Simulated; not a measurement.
# C4H4FNO2 at 3 levels of theory: results, times and hardware

C4H4FNO2 (SMILES COc1ncoc1F) has 12 atoms, and is taken here as neutral and with spin multiplicity 1. A run at the CCSD(T)/def2-SVP level (132 basis functions) took 53 s, on 2 threads of an Arm Neoverse V2. Every run below took under a minute.

Neighbour distances include: C–F 1.31 Å, C–O 1.34 to 1.42 Å, C–N 1.30 to 1.38 Å, C–C 1.37 Å. Single points, run with an electronic-structure code. Each one ran with 2 threads of an Arm Neoverse V2.

| Method | Basis | Energy (hartree) | Correlation energy (hartree) | Wall time | Notes |
| --- | --- | --- | --- | --- | --- |
| MP2 | def2-TZVPP (304 functions) | −459.07895 | −1.54061 | 16 s | 8 frozen orbitals |
| CCSD(T) | def2-SVP (132 functions) | −458.29797 | −1.30290 | 53 s | 8 frozen orbitals |

No ratio is drawn from the two times, since the runs differ in settings.

Another geometry was used too. Neighbour distances include: C–F 1.33 Å, C–O 1.33 to 1.42 Å, C–N 1.29 to 1.37 Å, C–C 1.37 Å. Single point, run with an electronic-structure code. Settings: def2-SVP (132 functions); no search from other starts. r²SCAN-D4 took 2.7 s on 2 threads of an Arm Neoverse V2. Result: energy −459.24515 hartree, HOMO–LUMO gap 4.42 eV.

The CCSD(T)/def2-SVP run was launched with `dft run input.yaml --threads 2 --pin off --max-ram 5220MiB --events-out events.jsonl --progress --plain --runs-dir runs`.

Times are wall-clock times, each measured once on a shared host, where other jobs can slow it. The times of the program are those of a development build of December 2026. Unless noted, its times include a search for a lower state from other starts. The results hold for the settings shown, and need not be converged.
